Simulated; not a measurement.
# How long does r²SCAN take for TmHg3Ga3As2N4?

The system is a crystal of composition TmHg3Ga3As2N4. A run at the r²SCAN level (13 atoms, 4×4×4 k mesh) finished in 2.5 min, on 8 threads of an Intel Xeon Platinum 8488C (Sapphire Rapids). Every run below took under five minutes.

Cell: 13 atoms, space group R-3m, edges of 8.099 Å, angles of 50.8°, 22.65 Å³ per atom. Single points with forces and stress, run with an electronic-structure code. Settings: a 4×4×4 k mesh. Hardware for each run: 8 threads of an Intel Xeon Platinum 8488C (Sapphire Rapids).
- PBE (plane waves to 420 eV with PAW; no spin polarisation): 6.2 s; no gap, pressure 0.1 GPa, largest force 0.029 eV/Å
- r²SCAN (plane waves to 500 eV with PAW; spin-polarised; also populations and fields on a grid): 2.5 min; no gap, pressure −2.5 GPa, net moment 1.45 μB

No ratio is drawn from the two times, since the runs differ in settings.

The r²SCAN run was launched with `dft run input.yaml --threads 8 --pin off --max-ram 14336MiB --backend cpu --events-out ev --progress --plain --runs-dir out`.

Times are wall-clock times, each measured once on a shared host, where other jobs can slow it. The times of the program are those of a development build of December 2026. With spin, its times can include a search for a lower state. Some runs may not have reached the lowest state. The results hold for the settings shown, and need not be converged.
